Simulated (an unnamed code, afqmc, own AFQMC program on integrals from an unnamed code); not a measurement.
# Timings for ZrSiH3: PBE, CCSDT(Q) and more

ZrSiH3 has 5 atoms, and is taken here as neutral and with spin multiplicity 2. A run at the CCSDT(Q)/def2-SVP level (64 basis functions) took 2.5 min in the unnamed code, on one NVIDIA H100 GPU and 1 thread of an AMD EPYC 7R13 (Zen 3).

Neighbour distances: Zr–Si 2.70 Å, Si–H 1.50 Å. Single points, run with the unnamed code. Settings: def2-SVP (64 functions); core potential. Each run used 1 thread of an Arm Neoverse V2.

| Method | Energy (hartree) | Correlation energy (hartree) | Wall time | Notes |
| --- | --- | --- | --- | --- |
| PBE | −337.94417 | – | 75 s | unrestricted |
| r²SCAN | −338.08677 | – | 2.4 min | unrestricted |
| HF | −336.99613 | – | 12 s | unrestricted |
| B3LYP | −338.13397 | – | 15 s | unrestricted |
| PBE0 | −337.95465 | – | 15 s | unrestricted |
| ωB97M-V | −337.96817 | – | 73 s | unrestricted |
| B2PLYP | −337.79120 | – | 23 s | 9 frozen orbitals; unrestricted |
| RPA@PBE | −337.31651 | −0.34726 | 84 s | 9 frozen orbitals; unrestricted |
| MRCISD+Q(9,9) | −337.18707 | – | 50 s | frozen core; restricted open-shell |
| CCSD(T) | −337.18916 | −0.21051 | 1.7 min | 9 frozen orbitals; restricted open-shell |

No ratio to PBE is drawn for the higher levels, because of different settings or searches for a lower state. ⟨S²⟩ of the unrestricted determinant reaches 1.66, against 0.75 for a pure spin state. The T1 diagnostic reaches 0.095, so coupled cluster is less dependable here than usual.

Another geometry was used too. Neighbour distances: Si–H 1.50 Å. No bond of normal length joins Zr and SiH3, which come within 7.32 Å. The geometry need not be a minimum. Single point, run with afqmc (an in-house AFQMC program). Settings: def2-SVP (64 functions); unrestricted; 11 correlated electrons; integrals made beforehand. AFQMC/HF (phaseless, with the HF trial state; statistical error 0.78 millihartree) result: energy −337.13140 hartree.

Another geometry was used too. Neighbour distances: Si–H 1.50 Å. No bond of normal length joins Zr and SiH3, which come within 3.68 Å. The geometry need not be a minimum. Single points, computed with the unnamed code. Settings: def2-SVP (64 functions); unrestricted; core potential.

| Method | Energy (hartree) | Correlation energy (hartree) | Wall time | Hardware | Notes |
| --- | --- | --- | --- | --- | --- |
| PBE | −337.90015 | – | 40 s | 1 thread, AMD EPYC 7R13 (Zen 3) |  |
| CCSDT(Q) | −337.15694 | −0.18268 | 2.5 min | 1 × NVIDIA H100 + 1 thread, AMD EPYC 7R13 (Zen 3) | 9 frozen orbitals |

No cost ratio is given, since the runs differ in hardware. ⟨S²⟩ of the unrestricted determinant reaches 1.80, against 0.75 for a pure spin state. The T1 diagnostic reaches 0.058, so coupled cluster is less dependable here than usual.

The CCSDT(Q) run was launched with `dft run in.yaml --threads 1 --pin off --events-out ev --progress --plain --max-ram 24576MiB --backend cuda --devices 0, --max-vram 18GiB`.

Each time is the wall time of a single run on a shared host, where other jobs can slow it. Other jobs may have used the GPU too. The unnamed code was a development build of December 2026, and later builds may differ in speed. Unless noted, its times include a search for a lower state from other starts. The results hold for the settings shown, and need not be converged.
